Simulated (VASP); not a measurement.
# The cost of calculations on Si16O33

The system is a supercell of composition Si16O33 with a charge of +1 per cell. A run at the HSE06 level (49 atoms, 1×1×1 k mesh) took 24 min in VASP, on one NVIDIA H100 GPU and 4 MPI ranks on an AMD EPYC 7R13 (Zen 3).

Cell: 49 atoms, edges of 10.098 Å, angles of 119.6°, 119.6° and 90.7°, 14.95 Å³ per atom. Single points with forces, stress and populations, computed with VASP 6.6.1. Settings: a 1×1×1 k mesh; spin-polarised; total moment held.
- PBE (plane waves to 520 eV with PAW (O, Si)): 6.5 min with 1 MPI rank on an AMD EPYC (Zen 5); largest force 0.397 eV/Å, net moment 1.00 μB
- r²SCAN (plane waves to 580 eV with PAW (O, Si); also fields on a grid): 27 min with 1 MPI rank on an Intel Xeon; largest force 0.451 eV/Å, net moment 1.00 μB
- HSE06 (plane waves to 520 eV with PAW (O, Si); PRECFOCK = Fast; also field gradients): 24 min on one NVIDIA H100 GPU and 4 MPI ranks on an AMD EPYC 7R13 (Zen 3); largest force 1.676 eV/Å, net moment 1.00 μB

No ratio to PBE is drawn for r²SCAN or HSE06, since the runs differ in hardware and settings. The times of r²SCAN and HSE06 include a first step with PBE, which took 9.7 min and 4.7 min. A busy host probably lengthened the run of HSE06.

Each step of the HSE06 run was launched with `mpirun -np 4 vasp_std > vasp.out`.

Each time is the wall time of a single run on a host shared with other jobs, which makes it rough. Other jobs may have used the GPU too. The 1×1×1 mesh is coarse, and a denser one would cost more. Results belong to these settings; their convergence is not shown here.
